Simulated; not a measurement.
# What PBE and HSE06 cost for Hf7ZnHO16

The system is a supercell of composition Hf7ZnHO16 with a charge of +1 per cell. A run at the HSE06 level (25 atoms, 1×1×1 shifted k mesh) finished in 52 s, on one NVIDIA H100 GPU and 2 threads of an AMD EPYC 7R13 (Zen 3), building on an earlier run. Every run below took under a minute.

Cell: 25 atoms, edges of 7.471, 6.784 and 7.336 Å, angles of 63.8°, 65.7° and 61.7°, 11.36 Å³ per atom. Single points with forces, computed with an electronic-structure code. Settings: a 1×1×1 shifted k mesh; spin-polarised; total moment held. Each run used one NVIDIA H100 GPU and 2 threads of an AMD EPYC 7R13 (Zen 3).
- PBE (plane waves to 550 eV with PAW (an earlier set)): 13 s; gap 0.34 eV, largest force 0.028 eV/Å, net moment 2.00 μB
- r²SCAN (plane waves to 500 eV with PAW (an earlier set)): 10 s; gap 0.41 eV, largest force 0.415 eV/Å, net moment 2.00 μB
- HSE06 (plane waves to 420 eV with PAW (an earlier set); started from an earlier run; also populations, field gradients and analysis of states): 52 s; gap 0.97 eV, largest force 1.055 eV/Å, net moment 2.00 μB

No ratio to PBE is drawn for r²SCAN or HSE06, since the runs differ in settings. At one k point in this cell, the results of HSE06 may be off.

Each time is the wall time of a single run on a shared host, where other jobs can slow it. Other jobs may have used the GPU too. The program was a development build of December 2026, and later builds may differ in speed. With spin, its times can include a search for a lower state. Gaps lie between the cell's highest filled and lowest empty level on the k mesh. The 1×1×1 mesh is coarse, and a denser one would cost more. Results belong to these settings; their convergence is not shown here.
